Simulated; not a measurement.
# AlSiPH3: results and run times by method

AlSiPH3 has 6 atoms, and is taken here with a charge of +1 and with spin multiplicity 1. A run at the CCSD(T)/def2-TZVP level (129 basis functions) finished in 3.6 s, on 2 threads of an Intel Xeon 6975P-C (Granite Rapids). Every run below took under ten seconds.

Neighbour distances include: Si–P 2.08 Å, Al–P 2.24 Å, Al–Si 2.53 Å, Si–H 1.48 to 1.54 Å. Single points, computed with an electronic-structure code. Each one ran with 2 threads of an Intel Xeon 6975P-C (Granite Rapids).
- PBE0 (def2-TZVPD, 156 functions; also forces): 2.3 s; energy −874.44504 hartree, HOMO–LUMO gap 5.25 eV
- CCSD(T) (def2-TZVP, 129 functions; 15 frozen orbitals): 3.6 s; energy −873.45230 hartree, correlation energy −0.36676 hartree

No cost ratio is given, since the runs differ in settings.

The CCSD(T)/def2-TZVP run was launched with `dft run input.yaml --threads 2 --pin off --max-ram 4350MiB --events-out events.jsonl --progress --plain --runs-dir runs`.

Each time is the wall time of a single run on a shared host, where other jobs can slow it. The program was a development build of December 2026, and later builds may differ in speed. Unless noted, its times include a search for a lower state from other starts. The results hold for the settings shown, and need not be converged.
